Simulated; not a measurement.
# The cost of calculations on C2H7BSi

C2H7BSi (SMILES C=CB[SiH3]) has 11 atoms, and is taken here as neutral and with spin multiplicity 1. A run at the CCSD(T)/def2-TZVPP level (233 basis functions) took 7.3 min, on 2 threads of an Arm Neoverse V1. Every run below took under ten minutes.

Neighbour distances include: B–Si 2.02 Å, C–C 1.34 Å, B–C 1.54 Å, Si–H 1.49 Å. Single points, run with an electronic-structure code. Each run used 2 threads of an Arm Neoverse V1.

| Method | Basis | Energy (hartree) | Correlation energy (hartree) | HOMO–LUMO gap (eV) | Dipole (D) | Wall time | Notes |
| --- | --- | --- | --- | --- | --- | --- | --- |
| LDA | def2-TZVPP (233 functions) | −392.52155 | – | 3.15 | – | 1.8 s |  |
| revPBE-D4 | def2-TZVPP (233 functions) | −394.68488 | – | 3.38 | – | 2.9 s |  |
| B97M-V | def2-TZVPP (233 functions) | −394.69577 | – | 3.88 | – | 15 s |  |
| r²SCAN-D4 | def2-TZVPP (233 functions) | −394.65620 | – | 3.81 | 1.98 | 7.5 s | also forces |
| HSE06-D4 | def2-TZVPP (233 functions) | −394.48216 | – | 4.72 | – | 4.1 s |  |
| LC-ωPBE | def2-TZVPP (233 functions) | −394.58155 | – | 10.49 | – | 3.7 s |  |
| PBE0-D4 | def2-TZVPP (233 functions) | −394.49647 | – | 5.50 | – | 3.9 s |  |
| PBE-QIDH | def2-TZVPP (233 functions) | −394.38687 | – | – | – | 9.0 s | 8 frozen orbitals |
| MP2 | def2-QZVPP (451 functions) | −394.02665 | −0.58388 | – | – | 35 s | 8 frozen orbitals |
| RPA@PBE | def2-TZVPP (233 functions) | −394.38326 | −1.00009 | – | – | 7.0 s | 8 frozen orbitals |
| CCSD(T) | def2-TZVPP (233 functions) | −394.05744 | −0.62830 | – | – | 7.3 min | 8 frozen orbitals |

On like hardware and at like settings, PBE-QIDH/def2-TZVPP took about 5.1 times as long as LDA/def2-TZVPP, RPA@PBE/def2-TZVPP about 4.0 times and CCSD(T)/def2-TZVPP about 250 times. No ratio to LDA/def2-TZVPP is drawn for r²SCAN-D4/def2-TZVPP or MP2/def2-QZVPP, since the runs differ in settings.

The CCSD(T)/def2-TZVPP run was launched with `dft run in.yaml --threads 2 --pin off --events-out ev --progress --plain --max-ram 4352MiB`.

Each time is the wall time of a single run on a host shared with other jobs, which makes it rough. The program was a development build of December 2026, and later builds may differ in speed. Unless noted, its times include a search for a lower state from other starts. Results belong to these settings; their convergence is not shown here.
